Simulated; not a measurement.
# Mg2Al2 at 12 levels of theory: results, times and hardware

Mg2Al2 has 4 atoms, and is taken here as neutral and with spin multiplicity 1. A run at the CCSD(T)/def2-TZVPP level (148 basis functions) needed 35 s, on 2 threads of an Intel Xeon Platinum 8488C (Sapphire Rapids), building on an earlier run. Every run below took under a minute.

Neighbour distances: Al–Al 2.65 Å, Mg–Al 2.77 to 2.78 Å, Mg–Mg 3.04 Å. Single points, computed with an electronic-structure code. Settings: no search from other starts; started from an earlier run. Hardware for each run: 2 threads of an Intel Xeon Platinum 8488C (Sapphire Rapids).

| Method | Basis | Energy (hartree) | Correlation energy (hartree) | HOMO–LUMO gap (eV) | Wall time | Notes |
| --- | --- | --- | --- | --- | --- | --- |
| PBE-D4 | def2-TZVP (138 functions) | −884.48498 | – | 0.52 | 2.4 s |  |
| revPBE-D4 | def2-TZVP (138 functions) | −884.80951 | – | 0.53 | 2.2 s |  |
| B97M-V | def2-TZVP (138 functions) | −884.77696 | – | 0.65 | 7.5 s |  |
| r²SCAN-D4 | def2-TZVP (138 functions) | −884.87185 | – | 0.64 | 5.5 s |  |
| HF | def2-TZVP (138 functions) | −882.98639 | – | 5.18 | 1.9 s |  |
| CAM-B3LYP-D4 | def2-TZVP (138 functions) | −884.96493 | – | 3.43 | 4.1 s |  |
| HSE06-D4 | def2-TZVP (138 functions) | −884.53153 | – | 0.97 | 3.2 s |  |
| r²SCANh-D4 | def2-TZVP (138 functions) | −884.86199 | – | 1.07 | 4.2 s |  |
| B2PLYP | def2-TZVP (138 functions) | −884.61315 | – | – | 5.5 s | 12 frozen orbitals |
| MP2 | def2-TZVP (138 functions) | −883.53501 | −0.54860 | – | 2.6 s | 12 frozen orbitals |
| RPA@PBE | def2-TZVP (138 functions) | −883.84033 | −0.88788 | – | 8.5 s | 12 frozen orbitals |
| CCSD(T) | def2-TZVPP (148 functions) | −883.59011 | −0.60367 | – | 35 s | 12 frozen orbitals |

No ratio to PBE-D4/def2-TZVP is drawn for the higher levels, because of different settings or a start from an earlier run.

The CCSD(T)/def2-TZVPP run was launched with `dft run in.yaml --threads 2 --pin off --events-out ev --progress --plain --max-ram 4352MiB`.

Each time is the wall time of a single run on a shared host, where other jobs can slow it. The times of the program are those of a development build of December 2026. Results belong to these settings; their convergence is not shown here.
